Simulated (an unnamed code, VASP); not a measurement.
Sn8Ge8 at 3 levels of theory: results, times and hardware

The system is an interface cell of composition Sn8Ge8. A run at the HSE06 level (16 atoms, 4×4×1 k mesh) needed 72 s in the unnamed code, on one NVIDIA H100 GPU and 4 threads of an AMD EPYC 7R13 (Zen 3).

Cell: 16 atoms, edges of 4.624, 4.624 and 22.546 Å, angles of 90°. Single points with forces, populations and analysis of states, computed with the unnamed code. Settings: a 4×4×1 k mesh; no spin polarisation. Each run used one NVIDIA H100 GPU and 4 threads of an AMD EPYC 7R13 (Zen 3).

Method  Basis        Gap (eV)  Largest force (eV/Å)  Wall time  Notes
r²SCAN  PAW, 500 eV  none      0.076                 9.0 s      also fields on a grid
HSE06   PAW, 420 eV  none      0.080                 72 s

No ratio is drawn from the two times, since the runs differ in settings.

Another structure of this composition: 16 atoms, edges of 4.013, 5.676 and 18.967 Å, angles of 90°. Single point with forces, stress and fields on a grid, computed with VASP 6.6.1. Settings: plane waves to 410 eV with PAW (Ge_d, Sn_d); a 6×4×2 k mesh; no spin polarisation; PBEsol with 1 MPI rank on an AMD EPYC (Zen 5). Result: no gap, largest force 0.016 eV/Å.

The HSE06 run was launched with:
    dft run in.yaml --threads 4 --pin off --max-ram 42750MiB --runs-dir r --events-out ev --progress --plain --backend cuda --devices 0, --max-vram 37GiB

Each time is the wall time of a single run on a host shared with other jobs, which makes it rough. Other jobs may have used the GPU too. The unnamed code was a development build of December 2026, and later builds may differ in speed. The results hold for the settings shown, and need not be converged.
